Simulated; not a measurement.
# The cost of calculations on BSi2H5O

BSi2H5O (SMILES BO[SiH2][SiH]) has 9 atoms, and is taken here as neutral and with spin multiplicity 1. A run at the r²SCAN-D4/def2-SVP level (89 basis functions) finished in 1.6 s, on 2 threads of an Arm Neoverse V1.

Neighbour distances include: Si–Si 2.28 Å, Si–O 1.65 Å, B–O 1.31 Å, Si–H 1.48 to 1.50 Å. Single points, run with an electronic-structure code. Each run used 2 threads of an Arm Neoverse V1.

| Method | Basis | Energy (hartree) | Wall time | Notes |
| --- | --- | --- | --- | --- |
| r²SCAN-D4 | def2-SVP (89 functions) | −681.65843 | 1.6 s | no search from other starts |
| HF | STO-3G (33 functions) | −672.31507 | 0.14 s |  |

No ratio is drawn from the two times, since the runs differ in settings.

The r²SCAN-D4/def2-SVP run was launched with `dft run input.yaml --threads 2 --pin off --max-ram 4350MiB --events-out events.jsonl --progress --plain --runs-dir runs`.

Times are wall-clock times, each measured once on a host shared with other jobs, which makes it rough. The program was a development build of December 2026, and later builds may differ in speed. Unless noted, its times include a search for a lower state from other starts. The results hold for the settings shown, and need not be converged.
